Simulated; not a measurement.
How long does CCSD(T) take for C3H6Se?

C3H6Se (SMILES C=C(C)[SeH]) has 10 atoms, and is taken here as neutral and with spin multiplicity 1. A run at the CCSD(T)/def2-TZVPP level (225 basis functions) finished in 95 s, on 4 threads of an Arm Neoverse V2. Every run below took under five minutes.

Neighbour distances: C–Se 1.91 Å, C–C 1.33 to 1.49 Å, Se–H 1.47 Å, C–H 1.08 to 1.09 Å. Single points, run with an electronic-structure code. Each run used 4 threads of an Arm Neoverse V2.

Method     Basis                       Energy (hartree)  Correlation energy (hartree)  HOMO–LUMO gap (eV)  Dipole (D)  Wall time  Notes
PBE-D4     def2-TZVPP (225 functions)  −2518.98336       –                             4.26                1.29        2.3 s      also forces
r²SCAN-D4  def2-TZVPP (225 functions)  −2519.41744       –                             4.71                1.39        4.3 s      also forces
PBE0-D4    def2-TZVPP (225 functions)  −2519.07611       –                             6.28                –           2.7 s
ωB97M-V    def2-TZVPP (225 functions)  −2519.29974       –                             10.37               1.31        8.0 s      also forces
ωB97X-V    def2-TZVPP (225 functions)  −2519.24500       –                             10.67               –           6.0 s
B2PLYP     def2-TZVPP (225 functions)  −2519.01039       –                             –                   –           4.1 s      12 frozen orbitals
MP2        def2-QZVPP (440 functions)  −2518.12543       −1.11473                      –                   –           17 s       12 frozen orbitals
CCSD(T)    def2-TZVPP (225 functions)  −2517.80623       −0.84834                      –                   –           95 s       12 frozen orbitals

On like hardware and at like settings, r²SCAN-D4/def2-TZVPP took about 1.9 times as long as PBE-D4/def2-TZVPP, and ωB97M-V/def2-TZVPP about 3.5 times. No ratio to PBE-D4/def2-TZVPP is drawn for the other higher levels, since the runs differ in settings.

The CCSD(T)/def2-TZVPP run was launched with:
    dft run in.yaml --threads 4 --pin off --events-out ev --progress --plain --max-ram 10444MiB

Times are wall-clock times, each measured once on a host shared with other jobs, which makes it rough. The times of the program are those of a development build of December 2026. Unless noted, its times include a search for a lower state from other starts. Results belong to these settings; their convergence is not shown here.
